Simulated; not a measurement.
# C6H9NS: results and run times by method

C6H9NS (SMILES C#CC(N)C=C(C)S) has 17 atoms, and is taken here as neutral and with spin multiplicity 1. A run at the CCSD(T)/def2-SVP level (161 basis functions) needed 27 s, on 2 threads of an Intel Xeon 6975P-C (Granite Rapids). Every run below took under a minute.

Neighbour distances include: C–S 1.78 Å, C–N 1.47 Å, C–C 1.23 to 1.52 Å, S–H 1.37 Å. Single points, computed with an electronic-structure code. Each one ran with 2 threads of an Intel Xeon 6975P-C (Granite Rapids).

| Method | Basis | Energy (hartree) | Correlation energy (hartree) | Wall time | Notes |
| --- | --- | --- | --- | --- | --- |
| MP2 | def2-TZVPP (385 functions) | −685.80739 | −1.36567 | 17 s | 12 frozen orbitals |
| CCSD(T) | def2-SVP (161 functions) | −685.20939 | −1.22555 | 27 s | 12 frozen orbitals |

No ratio is drawn from the two times, since the runs differ in settings.

Another geometry was used too. Neighbour distances include: C–S 1.77 Å, C–N 1.46 Å, C–C 1.20 to 1.51 Å, S–H 1.33 Å. Single point, computed with an electronic-structure code. Settings: def2-SVP (161 functions); no search from other starts. r²SCAN-D4 took 2.1 s on 2 threads of an Intel Xeon 6975P-C (Granite Rapids). Result: energy −686.35506 hartree, HOMO–LUMO gap 4.73 eV.

The CCSD(T)/def2-SVP run was launched with `dft run input.yaml --threads 2 --pin off --max-ram 5220MiB --events-out events.jsonl --progress --plain --runs-dir runs`.

Times are wall-clock times, each measured once on a shared host, where other jobs can slow it. The times of the program are those of a development build of December 2026. Unless noted, its times include a search for a lower state from other starts. The results hold for the settings shown, and need not be converged.
